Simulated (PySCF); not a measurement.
# CHNO: results and run times by method

CHNO has 4 atoms, and is taken here with a charge of −1 and with spin multiplicity 2. A run at the CCSD(T)/ma-def2-TZVP level (111 basis functions) finished in 4.0 min in PySCF, on 1 thread of an Arm Neoverse V2.

Neighbour distances: C–O 1.29 Å, C–N 1.16 Å, O–H 0.97 Å. Single points, run with PySCF 2.14.0 (with in-house routines). Settings: ma-def2-TZVP (111 functions); unrestricted. Hardware for each run: 1 thread of an Arm Neoverse V2.

| Method | Energy (hartree) | Correlation energy (hartree) | Wall time | Notes |
| --- | --- | --- | --- | --- |
| PBE-D3(BJ) | −168.52719 | – | 2.5 s | density fitting |
| TPSS-D3(BJ) | −168.72763 | – | 6.0 s | density fitting |
| HF | −167.77533 | – | 0.46 s | density fitting |
| CAM-B3LYP-D3(BJ) | −168.63952 | – | 2.2 s | density fitting |
| PBE0-D3(BJ) | −168.51735 | – | 1.8 s | density fitting |
| ωB97X-D3(BJ) | −168.73720 | – | 2.1 s | density fitting |
| MP2 | −168.35632 | −0.58091 | 3.1 s | 3 frozen orbitals |
| CCSD(T) | −168.38498 | −0.60957 | 4.0 min | 3 frozen orbitals |

On like hardware and at like settings, CCSD(T) took about 77 times as long as MP2. The highest filled level lies above zero in at least one run, where the extra charge is then held only by the finite basis. MP2 gives 95 % of the correlation energy of CCSD(T).

Each time is the wall time of a single run on a shared host, where other jobs can slow it. Results belong to these settings; their convergence is not shown here.
